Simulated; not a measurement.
# AgTe2: results and run times by method

AgTe2 has 3 atoms, and is taken here with a charge of +1 and with spin multiplicity 1. A run at the PBE0-D4/def2-TZVP level (140 basis functions) needed 4.2 s, on 4 threads of an Arm Neoverse V2, building on an earlier run.

Neighbour distances: Te–Te 2.72 Å, Ag–Te 2.72 Å. Single points, computed with an electronic-structure code. Settings: def2-TZVP (140 functions); no search from other starts; core potential; started from an earlier run. Each one ran with 4 threads of an Arm Neoverse V2.
- PBE-D4: 2.0 s; energy −682.82956 hartree
- r²SCAN-D4: 7.0 s; energy −683.07346 hartree
- PBE0-D4: 4.2 s; energy −682.83500 hartree, HOMO–LUMO gap 1.18 eV

No ratio to PBE-D4 is drawn for r²SCAN-D4 or PBE0-D4, because of a start from an earlier run.

The PBE0-D4 run was launched with `dft run in.yaml --threads 4 --pin off --events-out ev --progress --plain --max-ram 3916MiB`.

Times are wall-clock times, each measured once on a host shared with other jobs, which makes it rough. The program was a development build of December 2026, and later builds may differ in speed. The results hold for the settings shown, and need not be converged.
